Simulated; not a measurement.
# The cost of calculations on MgTi

The system is a crystal of composition MgTi. A relaxation of cell and atoms at the r²SCAN level (2 atoms, 24×24×24 k mesh) took 6.7 min, on 1 thread of an Arm Neoverse V2. Every run below took under ten minutes.

Starting cell: 2 atoms, space group R-3m, edges of 5.140 Å, angles of 34.3°, 19.26 Å³ per atom. Relaxations of cell and atoms, run with an electronic-structure code. Settings: a 24×24×24 k mesh; no spin polarisation.
- PBE (plane waves to 420 eV with PAW): 2.7 min on 1 thread of an Intel Xeon 6975P-C (Granite Rapids); relaxed volume 19.20 Å³/atom, no gap
- r²SCAN (plane waves to 500 eV with PAW): 6.7 min on 1 thread of an Arm Neoverse V2; relaxed volume 19.08 Å³/atom, no gap

No cost ratio is given, since the runs differ in hardware and settings.

The r²SCAN run was launched with `dft run input.yaml --threads 1 --pin off --max-ram 3072MiB --backend cpu --events-out ev --progress --plain --runs-dir out`.

Times are wall-clock times, each measured once on a host shared with other jobs, which makes it rough. The program was a development build of December 2026, and later builds may differ in speed. The results hold for the settings shown, and need not be converged.
